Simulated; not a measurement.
# In2Ga5: results and run times by method

In2Ga5 has 7 atoms, and is taken here with a charge of +1 and with spin multiplicity 1. A run at the RPA@PBE/def2-SVP level (212 basis functions) finished in 17 s, on 4 threads of an Arm Neoverse V1, building on an earlier run.

Neighbour distances: In–In 3.02 Å, In–Ga 2.80 to 3.06 Å, Ga–Ga 2.56 to 2.83 Å. Single points, computed with an electronic-structure code. Settings: no search from other starts. Each run used 4 threads of an Arm Neoverse V1.

| Method | Basis | Energy (hartree) | Correlation energy (hartree) | HOMO–LUMO gap (eV) | Wall time | Notes |
| --- | --- | --- | --- | --- | --- | --- |
| PBE-D4 | def2-SVP (212 functions) | −10001.86261 | – | 1.44 | 6.5 s | core potential; started from an earlier run |
| r²SCAN-D4 | def2-TZVP (340 functions) | −10004.59865 | – | 1.60 | 30 s | core potential; started from an earlier run |
| HF | STO-3G (144 functions) | −20869.97200 | – | 5.23 | 43 s |  |
| B3LYP-D4 | def2-TZVP (340 functions) | −10004.91023 | – | 2.26 | 37 s | core potential; started from an earlier run |
| PBE0-D4 | def2-SVP (212 functions) | −10002.01656 | – | 2.52 | 15 s | core potential; started from an earlier run |
| PBE-QIDH | def2-TZVP (340 functions) | −10001.14203 | – | – | 58 s | 53 frozen orbitals; core potential; started from an earlier run |
| MP2 | def2-SVP (212 functions) | −9994.56827 | −1.29557 | – | 19 s | 53 frozen orbitals; core potential; started from an earlier run |
| RPA@PBE | def2-SVP (212 functions) | −9994.89830 | −1.74007 | – | 17 s | 53 frozen orbitals; core potential; started from an earlier run |

No ratio to PBE-D4/def2-SVP is drawn for the higher levels, because of different settings or a start from an earlier run.

The RPA@PBE/def2-SVP run was launched with `dft run in.yaml --threads 4 --pin off --events-out ev --progress --plain --max-ram 4787MiB`.

Each time is the wall time of a single run on a host shared with other jobs, which makes it rough. The times of the program are those of a development build of December 2026. The results hold for the settings shown, and need not be converged.
